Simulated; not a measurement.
How long does CCSD(T) take for C4HClN2S?

C4HClN2S (SMILES N#Cc1cnsc1Cl) has 9 atoms, and is taken here as neutral and with spin multiplicity 1. A run at the CCSD(T)/def2-SVP level (125 basis functions) took 27 s, on 2 threads of an Intel Xeon. Every run below took under a minute.

Neighbour distances include: C–Cl 1.71 Å, N–S 1.68 Å, C–S 1.73 Å, C–N 1.17 to 1.32 Å. Single points, computed with an electronic-structure code. Each run used 2 threads of an Intel Xeon.

Method   Basis                       Energy (hartree)  Correlation energy (hartree)  Wall time  Notes
MP2      def2-TZVPP (284 functions)  −1119.41446       −1.36398                      17 s       16 frozen orbitals
CCSD(T)  def2-SVP (125 functions)    −1118.61841       −1.17302                      27 s       16 frozen orbitals

No ratio is drawn from the two times, since the runs differ in settings.

Another geometry was used too. Neighbour distances include: C–Cl 1.70 Å, N–S 1.63 Å, C–S 1.73 Å, C–N 1.15 to 1.30 Å. Single point, run with an electronic-structure code. Settings: def2-SVP (125 functions); no search from other starts. r²SCAN-D4 took 2.3 s on 2 threads of an Intel Xeon. Result: energy −1120.21381 hartree.

The CCSD(T)/def2-SVP run was launched with:
    dft run input.yaml --threads 2 --pin off --max-ram 4350MiB --events-out events.jsonl --progress --plain --runs-dir runs

Each time is the wall time of a single run on a shared host, where other jobs can slow it. The program was a development build of December 2026, and later builds may differ in speed. Unless noted, its times include a search for a lower state from other starts. Results belong to these settings; their convergence is not shown here.
